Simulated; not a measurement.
Timings for InSi2HF2: r²SCAN, CCSD(T) and more

InSi2HF2 has 6 atoms, and is taken here with a charge of +1 and with spin multiplicity 2. A run at the CCSD(T)/def2-SVP level (95 basis functions) took 24 s, on 2 threads of an Intel Xeon Platinum 8259CL (Cascade Lake).

Neighbour distances: Si–Si 2.29 Å, Si–F 1.59 to 1.63 Å, Si–H 1.50 Å. No bond of normal length joins Si2HF2 and In, which come within 3.11 Å. Single points, computed with an electronic-structure code. Settings: unrestricted; core potential. Hardware for each run: 2 threads of an Intel Xeon Platinum 8259CL (Cascade Lake).

Method   Basis                       Energy (hartree)  Correlation energy (hartree)  Wall time  Notes
PBE0     def2-TZVPD (231 functions)  −968.92510        –                             22 s       also forces
MP2      def2-TZVPP (210 functions)  −967.46631        −0.95277                      22 s       16 frozen orbitals
CCSD(T)  def2-SVP (95 functions)     −966.67428        −0.63865                      24 s       16 frozen orbitals

No ratio to PBE0/def2-TZVPD is drawn for MP2/def2-TZVPP or CCSD(T)/def2-SVP, since the runs differ in settings.

Another geometry was used too. Neighbour distances: Si–Si 2.29 Å, Si–F 1.74 to 1.79 Å, Si–H 1.49 Å. No bond of normal length joins Si2HF2 and In, which come within 2.55 Å. Single point, computed with an electronic-structure code. Settings: def2-SVP (95 functions); unrestricted; no search from other starts; core potential. r²SCAN-D4 took 6.0 s on 2 threads of an Intel Xeon Platinum 8259CL (Cascade Lake). Result: energy −968.76037 hartree.

⟨S²⟩ of the unrestricted determinant reaches 0.91, against 0.75 for a pure spin state.

The CCSD(T)/def2-SVP run was launched with:
    dft run input.yaml --threads 2 --pin off --max-ram 4350MiB --events-out events.jsonl --progress --plain --runs-dir runs

Each time is the wall time of a single run on a shared host, where other jobs can slow it. The times of the program are those of a development build of December 2026. Unless noted, its times include a search for a lower state from other starts. Results belong to these settings; their convergence is not shown here.
